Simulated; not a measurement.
# How long does r²SCAN take for BSiH3ClF?

BSiH3ClF has 7 atoms, and is taken here as neutral and with spin multiplicity 1. A run at the r²SCAN-D4/def2-SVP level (79 basis functions) took 4.5 s, on 1 thread of an AMD EPYC (Zen 3).

Neighbour distances include: Si–Cl 2.11 Å, B–Cl 2.12 Å, B–F 1.35 Å, Si–H 1.48 Å. Single points, run with an electronic-structure code. Hardware for each run: 1 thread of an AMD EPYC (Zen 3).

| Method | Basis | Energy (hartree) | Wall time | Notes |
| --- | --- | --- | --- | --- |
| r²SCAN-D4 | def2-SVP (79 functions) | −875.73270 | 4.5 s | no search from other starts |
| HF | STO-3G (31 functions) | −864.35096 | 0.76 s |  |

No cost ratio is given, since the runs differ in settings.

The r²SCAN-D4/def2-SVP run was launched with `dft run input.yaml --threads 1 --pin off --max-ram 2610MiB --events-out events.jsonl --progress --plain --runs-dir runs`.

Each time is the wall time of a single run on a shared host, where other jobs can slow it. The program was a development build of December 2026, and later builds may differ in speed. Unless noted, its times include a search for a lower state from other starts. The results hold for the settings shown, and need not be converged.
